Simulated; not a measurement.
# How long does PBE0 take for In4As5H16?

In4As5H16 has 25 atoms, and is taken here with a charge of +1 and with spin multiplicity 3, which need not be its ground state. A run at the PBE0-D4/def2-TZVP level (536 basis functions) finished in 11 s, on one NVIDIA H100 GPU and 2 threads of an AMD EPYC 7R13 (Zen 3).

Neighbour distances: In–As 2.67 to 2.77 Å, In–H 1.71 Å, As–H 1.51 Å. Single points, computed with an electronic-structure code. Settings: def2-TZVP (536 functions); unrestricted; no search from other starts; density fitting; core potential. Each one ran with one NVIDIA H100 GPU and 2 threads of an AMD EPYC 7R13 (Zen 3).

| Method | Energy (hartree) | Wall time | Notes |
| --- | --- | --- | --- |
| PBE-D4 | −11947.59989 | 8.5 s | started from an earlier run |
| PBE0-D4 | −11947.92665 | 11 s |  |

No cost ratio is given, since the runs differ in settings.

The PBE0-D4 run was launched with `dft run in.yaml --threads 2 --pin off --events-out ev --progress --plain --max-ram 22528MiB --backend cuda --devices 0, --max-vram 18GiB`.

Times are wall-clock times, each measured once on a shared host, where other jobs can slow it. Other jobs may have used the GPU too. The times of the program are those of a development build of December 2026. Results belong to these settings; their convergence is not shown here.
